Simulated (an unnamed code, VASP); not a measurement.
# KCr at 2 levels of theory: results, times and hardware

The system is a crystal of composition KCr. A run at the r²SCAN level (8 atoms, 10×10×2 k mesh) finished in 64 min in VASP, with 1 MPI rank on an Intel Xeon (Emerald Rapids).

Starting cell: 2 atoms, space group P-6m2, edges of 3.958, 3.958 and 5.951 Å, angles of 90°, 90° and 120°, 40.37 Å³ per atom. Relaxation of cell and atoms, computed with the unnamed code. Further output: populations. Settings: plane waves to 420 eV with PAW; an 18×18×10 k mesh; spin-polarised; PBE. Result: relaxed volume 33.26 Å³/atom, no gap, net moment 4.85 μB.

Another cell: 8 atoms, space group P-6m2, edges of 3.967, 3.967 and 16.870 Å, angles of 90°, 90° and 60°, 28.73 Å³ per atom. Single point with forces and stress, run with VASP 6.6.1. Settings: plane waves to 550 eV with PAW (Cr_pv, K_sv); a 10×10×2 k mesh; no spin polarisation. r²SCAN took 64 min with 1 MPI rank on an Intel Xeon (Emerald Rapids). Result: no gap, pressure −0.1 GPa, largest force 4.039 eV/Å.

The forces show that the atoms are well away from equilibrium. The time of r²SCAN includes a first step with PBE, which took 14 min.

Each step of the r²SCAN run was launched with `mpirun -np 1 vasp_std > vasp.out`.

Each time is the wall time of a single run on a host shared with other jobs, which makes it rough. The unnamed code was a development build of December 2026. The results hold for the settings shown, and need not be converged.
